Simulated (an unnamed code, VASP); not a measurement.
# Timings for CuB16As16: PBE, PBE0 and more

The system is a supercell of composition CuB16As16. A run at the PBE0 level (33 atoms, 1×1×1 k mesh) took 7.1 min in VASP, with 1 MPI rank on an Intel Xeon.

Cell: 33 atoms, edges of 8.330 Å, angles of 109.5°, 13.48 Å³ per atom. Single points with forces, run with the unnamed code. Settings: spin-polarised; total moment held. Each run used one NVIDIA H100 GPU and 2 threads of an AMD EPYC 7R13 (Zen 3).

| Method | Basis | k mesh | Gap (eV) | Largest force (eV/Å) | Net moment (μB) |
| --- | --- | --- | --- | --- | --- |
| LDA | PAW (an earlier set), 420 eV | 1×1×1 shifted | 0.13 | 0.250 | 1.00 |
| PBE | PAW (an earlier set), 420 eV | 2×2×2 shifted | none | 0.188 | 1.00 |
| r²SCAN | PAW (an earlier set), 500 eV | 1×1×1 shifted | 0.35 | 0.263 | 1.00 |

No ratio to PBE is drawn for r²SCAN, since the runs differ in settings.

Cell: 33 atoms, edges of 8.330 Å, angles of 109.5°, 13.48 Å³ per atom. Its atoms' positions may differ from those above. Single points with forces, stress and populations, run with VASP 6.6.1. Settings: plane waves to 520 eV with PAW (As, B, Cu); a 1×1×1 k mesh; spin-polarised; total moment held. Hardware for each run: 1 MPI rank on an Intel Xeon.

| Method | Pressure (GPa) | Largest force (eV/Å) | Net moment (μB) | Wall time | Notes |
| --- | --- | --- | --- | --- | --- |
| PBE | 5.7 | 0.026 | 1.00 | 3.7 min |  |
| PBE0 | 1.2 | 0.185 | 1.00 | 7.1 min | PRECFOCK = Fast |

No cost ratio is given, since the runs differ in settings. The time of PBE0 includes a first step with PBE, which took 2.9 min.

Each step of the PBE0 run was launched with `mpirun -np 1 vasp_gam > vasp.out`.

Each time is the wall time of a single run on a host shared with other jobs, which makes it rough. Gaps lie between the cell's highest filled and lowest empty level on the k mesh. The 1×1×1 and 2×2×2 meshes are coarse, and a denser one would cost more. Results belong to these settings; their convergence is not shown here.
